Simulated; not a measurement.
# The cost of calculations on CaMn2P2H4O10

The system is a periodic cell of composition CaMn2P2H4O10. A run at the r²SCAN level (19 atoms, 5×4×3 k mesh) finished in 8.2 min, on 2 threads of an Intel Xeon at 2.5 GHz (Skylake/Cascade Lake). Every run below took under ten minutes.

Cell: 19 atoms, space group P1, edges of 5.404, 5.699 and 8.195 Å, angles of 75.1°, 71.5° and 73.2°, 11.86 Å³ per atom. Single points with forces, stress, populations and field gradients, computed with an electronic-structure code. Settings: a 5×4×3 k mesh; spin-polarised. Each run used 2 threads of an Intel Xeon at 2.5 GHz (Skylake/Cascade Lake).

| Method | Basis | Gap (eV) | Pressure (GPa) | Largest force (eV/Å) | Wall time | Notes |
| --- | --- | --- | --- | --- | --- | --- |
| PBE | PAW, 420 eV | 2.07 | −0.6 | 0.502 | 3.8 min |  |
| r²SCAN | PAW, 500 eV | 2.95 | −4.6 | 0.591 | 8.2 min | also fields on a grid |

No cost ratio is given, since the runs differ in settings. The forces show that the atoms are well away from equilibrium.

The r²SCAN run was launched with `dft run input.yaml --threads 2 --pin off --max-ram 5120MiB --backend cpu --events-out ev --progress --plain --runs-dir out`.

Times are wall-clock times, each measured once on a host shared with other jobs, which makes it rough. The program was a development build of December 2026, and later builds may differ in speed. With spin, its times can include a search for a lower state. Gaps are read on the k mesh, which can miss the band edges. Results belong to these settings; their convergence is not shown here.
